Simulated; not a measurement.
# C4H16N4Nb: results and run times by method

C4H16N4Nb has 25 atoms, and is taken here with a charge of −1 and with spin multiplicity 3, which need not be its ground state. A run at the PBE0-D4/def2-TZVP level (384 basis functions) needed 2.7 min, on 4 threads of an Arm Neoverse V2.

Neighbour distances: Nb–N 2.00 Å, C–N 1.45 Å, N–H 1.02 Å, C–H 1.10 to 1.11 Å. Single points, computed with an electronic-structure code. Settings: def2-TZVP (384 functions); unrestricted; no search from other starts; core potential. Hardware for each run: 4 threads of an Arm Neoverse V2.
- PBE-D4 (started from an earlier run): 46 s; energy −437.78429 hartree
- BHLYP-D4 (started from an earlier run): 3.6 min; energy −437.88411 hartree
- PBE0-D4: 2.7 min; energy −437.77170 hartree

No ratio to PBE-D4 is drawn for BHLYP-D4 or PBE0-D4, because of different settings or a start from an earlier run. The highest filled level lies above zero in at least one run, where the extra charge is then held only by the finite basis.

The PBE0-D4 run was launched with `dft run in.yaml --threads 4 --pin off --events-out ev --progress --plain --max-ram 6963MiB`.

Times are wall-clock times, each measured once on a host shared with other jobs, which makes it rough. The times of the program are those of a development build of December 2026. Results belong to these settings; their convergence is not shown here.
